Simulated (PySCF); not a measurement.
# What ωB97X-D and PBE0 cost for C6H13OP

C6H13OP (SMILES CC(C)P1(=O)CC1C) has 21 atoms, and is taken here as neutral and with spin multiplicity 1. An NMR calculation at the PBE0/pcSseg-1 level (208 basis functions) finished in 36 s in PySCF, on 1 thread of an Arm Neoverse V2. Every run below took under a minute.

Neighbour distances: P–O 1.50 Å, C–P 1.79 to 1.83 Å, C–C 1.51 to 1.56 Å, C–H 1.09 to 1.10 Å. NMR calculations, run with PySCF 2.14.0 (with in-house routines). Settings: pcSseg-1 (208 functions); density fitting. Hardware for each run: 1 thread of an Arm Neoverse V2.

| Method | Mean C shielding (ppm) | Mean H shielding (ppm) | HOMO–LUMO gap (eV) | Wall time | Notes |
| --- | --- | --- | --- | --- | --- |
| PBE0 | 164.3 | 29.90 | 7.99 | 36 s | continuum solvent, tetrahydrofuran |
| ωB97X-D | 164.7 | 30.16 | 11.36 | 43 s |  |

No ratio is drawn from the two times, since the runs differ in settings.

Each time is the wall time of a single run on a shared host, where other jobs can slow it. Results belong to these settings; their convergence is not shown here.
